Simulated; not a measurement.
The cost of calculations on C2H3FGeLi2

C2H3FGeLi2 has 9 atoms, and is taken here as neutral and with spin multiplicity 1. A run at the r²SCAN-D4/def2-SVP level (107 basis functions) took 2.2 s, on 2 threads of an Intel Xeon at 2.7 GHz. Every run below took under ten seconds.

Neighbour distances include: Ge–F 2.13 Å, Ge–C 1.98 Å, Li–Ge 2.69 to 2.75 Å, C–C 1.21 Å. Single points, run with an electronic-structure code. Hardware for each run: 2 threads of an Intel Xeon at 2.7 GHz.

Method     Basis                     Energy (hartree)  Wall time  Notes
r²SCAN-D4  def2-SVP (107 functions)  −2269.34547       2.2 s      no search from other starts
HF         STO-3G (46 functions)     −2240.98524       0.51 s

No ratio is drawn from the two times, since the runs differ in settings.

The r²SCAN-D4/def2-SVP run was launched with:
    dft run input.yaml --threads 2 --pin off --max-ram 4350MiB --events-out events.jsonl --progress --plain --runs-dir runs

Each time is the wall time of a single run on a shared host, where other jobs can slow it. The times of the program are those of a development build of December 2026. Unless noted, its times include a search for a lower state from other starts. The results hold for the settings shown, and need not be converged.
